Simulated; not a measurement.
# How long does r²SCAN take for C4H5FN2O?

C4H5FN2O (SMILES CCc1noc(F)n1) has 13 atoms, and is taken here as neutral and with spin multiplicity 1. A run at the r²SCAN-D4/def2-SVP level (137 basis functions) took 1.7 s, on 4 threads of an Arm Neoverse V1. Every run below took under ten seconds.

Neighbour distances include: C–F 1.30 Å, N–O 1.37 Å, C–O 1.33 Å, C–N 1.28 to 1.37 Å. Single points, computed with an electronic-structure code. Hardware for each run: 4 threads of an Arm Neoverse V1.

| Method | Basis | Energy (hartree) | Wall time | Notes |
| --- | --- | --- | --- | --- |
| r²SCAN-D4 | def2-SVP (137 functions) | −439.40376 | 1.7 s | no search from other starts |
| HF | STO-3G (45 functions) | −431.87790 | 0.18 s |  |

No ratio is drawn from the two times, since the runs differ in settings.

The r²SCAN-D4/def2-SVP run was launched with `dft run input.yaml --threads 4 --pin off --max-ram 7830MiB --events-out events.jsonl --progress --plain --runs-dir runs`.

Times are wall-clock times, each measured once on a host shared with other jobs, which makes it rough. The program was a development build of December 2026, and later builds may differ in speed. Unless noted, its times include a search for a lower state from other starts. The results hold for the settings shown, and need not be converged.
